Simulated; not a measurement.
# The cost of calculations on TaSe2

The system is a sheet of composition TaSe2. A run at the HSE06 level (3 atoms, 10×10×1 k mesh) finished in 70 s, on 8 threads of an Intel Xeon at 2.7 GHz. Every run below took under five minutes.

Cell: 3 atoms, edges of 3.436, 3.436 and 30.520 Å, angles of 90°, 90° and 120°. Single points, run with an electronic-structure code. Settings: no spin polarisation. Hardware for each run: 8 threads of an Intel Xeon at 2.7 GHz.

| Method | Basis | k mesh | Gap (eV) | Wall time | Notes |
| --- | --- | --- | --- | --- | --- |
| PBE | PAW, 420 eV | 16×16×1 | none | 5.6 s |  |
| r²SCAN | PAW, 500 eV | 16×16×1 | none | 15 s | also fields on a grid |
| HSE06 | PAW, 420 eV | 10×10×1 | none | 70 s |  |

No ratio to PBE is drawn for r²SCAN or HSE06, since the runs differ in settings.

The HSE06 run was launched with `dft run input.yaml --threads 8 --pin off --max-ram 32768MiB --backend cpu --events-out ev --progress --plain --runs-dir out`.

Each time is the wall time of a single run on a host shared with other jobs, which makes it rough. The program was a development build of December 2026, and later builds may differ in speed. Results belong to these settings; their convergence is not shown here.
